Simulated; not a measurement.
# The cost of calculations on Si127C

The system is a supercell of composition Si127C with a charge of −1 per cell. A run at the HSE06 level (128 atoms, 1×1×1 shifted k mesh) needed 1.8 min, on one NVIDIA H100 GPU and 4 threads of an AMD EPYC 7R13 (Zen 3), building on an earlier run.

Cell: 128 atoms, edges of 15.471 Å, angles of 60°, 20.46 Å³ per atom. Single points with forces, run with an electronic-structure code. Settings: spin-polarised; total moment held. Each one ran with one NVIDIA H100 GPU and 4 threads of an AMD EPYC 7R13 (Zen 3).
- PBE (plane waves to 420 eV with PAW (an earlier set); 2×2×2 shifted mesh; started from an earlier run; also populations, field gradients and analysis of states): 54 s; no gap, largest force 0.121 eV/Å, net moment 1.00 μB
- r²SCAN (plane waves to 500 eV with PAW (an earlier set); 2×2×2 shifted mesh): 14 s; no gap, largest force 0.131 eV/Å, net moment 1.00 μB
- HSE06 (plane waves to 420 eV with PAW (an earlier set); 1×1×1 shifted mesh; started from an earlier run; also populations, field gradients and analysis of states): 1.8 min; largest force 0.054 eV/Å

No ratio to PBE is drawn for r²SCAN or HSE06, since the runs differ in settings. At one k point in this cell, the results of HSE06 may be off.

Each time is the wall time of a single run on a host shared with other jobs, which makes it rough. Other jobs may have used the GPU too. The program was a development build of December 2026, and later builds may differ in speed. With spin, its times can include a search for a lower state. Results belong to these settings; their convergence is not shown here.
